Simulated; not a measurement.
# LaAl3N2 at 2 levels of theory: results, times and hardware

The system is a crystal of composition LaAl3N2. A run at the r²SCAN level (6 atoms, 12×12×12 k mesh) finished in 22 s, on 1 thread of an AMD EPYC 9R45 (Zen 5). Every run below took under five minutes.

Cell: 6 atoms, space group I4mm, edges of 6.701 Å, angles of 145.5°, 145.5° and 49.5°, 15.99 Å³ per atom. Single points with forces and stress, computed with an electronic-structure code. Settings: a 12×12×12 k mesh; no spin polarisation.

| Method | Basis | Gap (eV) | Pressure (GPa) | Largest force (eV/Å) | Wall time | Hardware | Notes |
| --- | --- | --- | --- | --- | --- | --- | --- |
| PBE | PAW, 420 eV | none | 0.0 | 0.006 | 4.2 min | 1 thread, Arm Neoverse V2 | also bands on a path, DOS, Bader charges, populations and fields on a grid |
| r²SCAN | PAW, 500 eV | none | −2.1 | 0.234 | 22 s | 1 thread, AMD EPYC 9R45 (Zen 5) |  |

No ratio is drawn from the two times, since the runs differ in hardware and settings.

The r²SCAN run was launched with `dft run input.yaml --threads 1 --pin off --max-ram 2560MiB --backend cpu --events-out ev --progress --plain --runs-dir out`.

Each time is the wall time of a single run on a shared host, where other jobs can slow it. The program was a development build of December 2026, and later builds may differ in speed. Results belong to these settings; their convergence is not shown here.
